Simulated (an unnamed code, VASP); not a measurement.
GeN: results and run times by method

The system is a crystal of composition GeN. A relaxation of cell and atoms at the r²SCAN level (2 atoms, 8×8×8 k mesh) needed 12 s in the unnamed code, on 1 thread of a virtual AMD Turin (Zen 5).

Starting cell: 2 atoms, space group Fm-3m, edges of 2.715 Å, angles of 60°, 7.07 Å³ per atom. Relaxation of cell and atoms, computed with the unnamed code. Settings: plane waves to 500 eV with PAW; an 8×8×8 k mesh; no spin polarisation. r²SCAN took 12 s on 1 thread of a virtual AMD Turin (Zen 5). Result: relaxed volume 10.99 Å³/atom, no gap.

Starting cell: 2 atoms, space group Fm-3m, edges of 3.175 Å, angles of 60°, 11.31 Å³ per atom. Relaxation of cell and atoms, computed with VASP 6.6.1. Settings: plane waves to 600 eV with PAW (Ge_d, N); a 16×16×16 k mesh; no spin polarisation; PBE. Result: relaxed volume 11.31 Å³/atom, no gap.

The r²SCAN run was launched with:
    dft run input.yaml --threads 1 --pin off --max-ram 2560MiB --backend cpu --events-out ev --progress --plain --runs-dir out

Each time is the wall time of a single run on a shared host, where other jobs can slow it. The unnamed code was a development build of December 2026, and later builds may differ in speed. Results belong to these settings; their convergence is not shown here.
